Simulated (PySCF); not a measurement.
# What BP86 and ωB97X cost for Nd2S3

Nd2S3 has 5 atoms, and is taken here as neutral and with spin multiplicity 1. A run at the ωB97X level (120 basis functions) finished in 12 s in PySCF, on 2 threads of an Arm Neoverse V2, building on an earlier run. Every run below took under a minute.

Neighbour distances: Nd–Nd 3.21 Å, Nd–S 2.60 Å. Single points with forces, run with PySCF 2.14.0. Settings: Nd lcecp-1-SVP with ECP49, S def2-SVP (120 functions); density fitting; 3 f electrons in the core, outside the multiplicity; started from an earlier run. Each run used 2 threads of an Arm Neoverse V2.

| Method | Energy (hartree) | HOMO–LUMO gap (eV) | Wall time |
| --- | --- | --- | --- |
| BP86 | −1262.60133 | 1.75 | 9.5 s |
| revPBE | −1262.20869 | 1.77 | 9.0 s |
| M06-L | −1262.35566 | 2.06 | 12 s |
| ωB97X | −1262.30696 | 7.09 | 12 s |

No ratio to BP86 is drawn for M06-L or ωB97X, because of a start from an earlier run.

The ωB97X run was launched with `OMP_NUM_THREADS=2 python run.py`.

Each time is the wall time of a single run on a shared host, where other jobs can slow it. The results hold for the settings shown, and need not be converged.
